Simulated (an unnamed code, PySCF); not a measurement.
# C6H5ClF2: results and run times by method

C6H5ClF2 (SMILES FC(F)C1=C(Cl)CC=C1) has 14 atoms, and is taken here as neutral and with spin multiplicity 1. A run at the CCSD(T)/def2-SVP level (155 basis functions) finished in 61 s in the unnamed code, on 4 threads of an Arm Neoverse V1.

Neighbour distances: C–Cl 1.71 Å, C–F 1.36 Å, C–C 1.34 to 1.49 Å, C–H 1.07 to 1.10 Å. NMR calculations, computed with PySCF 2.14.0 (with in-house routines). Settings: density fitting.

| Method | Basis | Mean C shielding (ppm) | Mean H shielding (ppm) | HOMO–LUMO gap (eV) | Notes |
| --- | --- | --- | --- | --- | --- |
| KT3 | aug-cc-pVDZ (256 functions) | 84.9 | 26.47 | 3.56 |  |
| HSE06 | 6-31G* (140 functions) | 82.5 | 27.24 | 4.78 | also field gradients and a triplet excitation |
| PBE0 | pcSseg-1 (185 functions) | 64.0 | 26.27 | 5.52 | also fields on a grid |

No ratio to KT3/aug-cc-pVDZ is drawn for HSE06/6-31G* or PBE0/pcSseg-1, since the runs differ in hardware or settings.

Another geometry was used too. Neighbour distances: C–Cl 1.73 Å, C–F 1.37 Å, C–C 1.36 to 1.50 Å, C–H 1.10 to 1.11 Å. Single points, computed with the unnamed code. Hardware for each run: 4 threads of an Arm Neoverse V1.

| Method | Basis | Energy (hartree) | Correlation energy (hartree) | Wall time | Notes |
| --- | --- | --- | --- | --- | --- |
| MP2 | def2-TZVPP (360 functions) | −890.27826 | −1.64004 | 14 s | 13 frozen orbitals |
| CCSD(T) | def2-SVP (155 functions) | −889.36636 | −1.38888 | 61 s | 13 frozen orbitals |

No cost ratio is given, since the runs differ in settings.

Neighbour distances: C–Cl 1.71 Å, C–F 1.36 Å, C–C 1.34 to 1.49 Å, C–H 1.07 to 1.10 Å. Single point, computed with the unnamed code. Settings: def2-SVP (155 functions); no search from other starts. r²SCAN-D4 took 2.9 s on 4 threads of an Arm Neoverse V1. Result: energy −890.78406 hartree.

The CCSD(T)/def2-SVP run was launched with `dft run input.yaml --threads 4 --pin off --max-ram 7830MiB --events-out events.jsonl --progress --plain --runs-dir runs`.

Times are wall-clock times, each measured once on a shared host, where other jobs can slow it. The times of the unnamed code are those of a development build of December 2026. Unless noted, its times include a search for a lower state from other starts. The results hold for the settings shown, and need not be converged.
